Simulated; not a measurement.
# Timings for C2H6ClIn: PBE, PBE0 and more

C2H6ClIn has 10 atoms, and is taken here as neutral and with spin multiplicity 3, which need not be its ground state. A run at the PBE0-D4/def2-TZVP level (185 basis functions) took 13 s, on 2 threads of an Arm Neoverse V1. Every run below took under a minute.

Neighbour distances: In–Cl 2.39 Å, In–C 2.15 Å, C–H 1.10 Å. Single points, run with an electronic-structure code. Settings: unrestricted. Each run used 2 threads of an Arm Neoverse V1.
- PBE-D4 (def2-TZVP, 185 functions; no search from other starts; core potential; started from an earlier run): 6.0 s; energy −729.79180 hartree
- r²SCAN-D4 (def2-TZVP, 185 functions; no search from other starts; core potential; started from an earlier run): 15 s; energy −730.07901 hartree
- PBE0-D4 (def2-TZVP, 185 functions; no search from other starts; core potential): 13 s; energy −729.83136 hartree
- B2PLYP (STO-3G, 52 functions; 25 frozen orbitals): 4.3 s; energy −6218.04308 hartree

No ratio to PBE-D4/def2-TZVP is drawn for r²SCAN-D4/def2-TZVP, PBE0-D4/def2-TZVP or B2PLYP/STO-3G, because of different settings or a start from an earlier run.

The PBE0-D4/def2-TZVP run was launched with `dft run in.yaml --threads 2 --pin off --events-out ev --progress --plain --max-ram 4352MiB`.

Times are wall-clock times, each measured once on a shared host, where other jobs can slow it. The times of the program are those of a development build of December 2026. Unless noted, its times include a search for a lower state from other starts. The results hold for the settings shown, and need not be converged.
